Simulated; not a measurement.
GaF3: results and run times by method

GaF3 has 4 atoms, and is taken here as neutral and with spin multiplicity 5, which need not be its ground state. A run at the CCSD(T)/def2-TZVPP level (141 basis functions) needed 83 s, on 4 threads of an Arm Neoverse V1, building on an earlier run. Every run below took under five minutes.

Neighbour distances: Ga–F 2.14 Å. Single points, computed with an electronic-structure code. Settings: unrestricted; no search from other starts; started from an earlier run. Hardware for each run: 4 threads of an Arm Neoverse V1.

Method     Basis                       Energy (hartree)  Correlation energy (hartree)  Wall time  Notes
BLYP-D4    def2-TZVP (141 functions)   −2224.26937       –                             2.9 s
PBE-D4     def2-TZVP (141 functions)   −2223.63394       –                             3.0 s
r²SCAN-D4  def2-TZVP (141 functions)   −2224.06227       –                             7.5 s
HF         def2-TZVP (141 functions)   −2221.43483       –                             2.6 s
B3LYP-D4   def2-TZVP (141 functions)   −2224.23133       –                             4.3 s
BHLYP-D4   def2-TZVP (141 functions)   −2224.03367       –                             6.0 s
PBE0-D4    def2-TZVP (141 functions)   −2223.63557       –                             4.8 s
PBE-QIDH   def2-TZVP (141 functions)   −2223.23597       –                             4.7 s      12 frozen orbitals
MP2        def2-TZVP (141 functions)   −2222.27033       −0.83548                      3.0 s      12 frozen orbitals
RPA@PBE    def2-TZVP (141 functions)   −2222.78255       −1.53194                      2.6 s      12 frozen orbitals
CCSD(T)    def2-TZVPP (141 functions)  −2222.31279       −0.87794                      83 s       12 frozen orbitals

No ratio to PBE-D4/def2-TZVP is drawn for the higher levels, because of different settings or a start from an earlier run.

The CCSD(T)/def2-TZVPP run was launched with:
    dft run in.yaml --threads 4 --pin off --events-out ev --progress --plain --max-ram 3916MiB

Each time is the wall time of a single run on a shared host, where other jobs can slow it. The program was a development build of December 2026, and later builds may differ in speed. The results hold for the settings shown, and need not be converged.
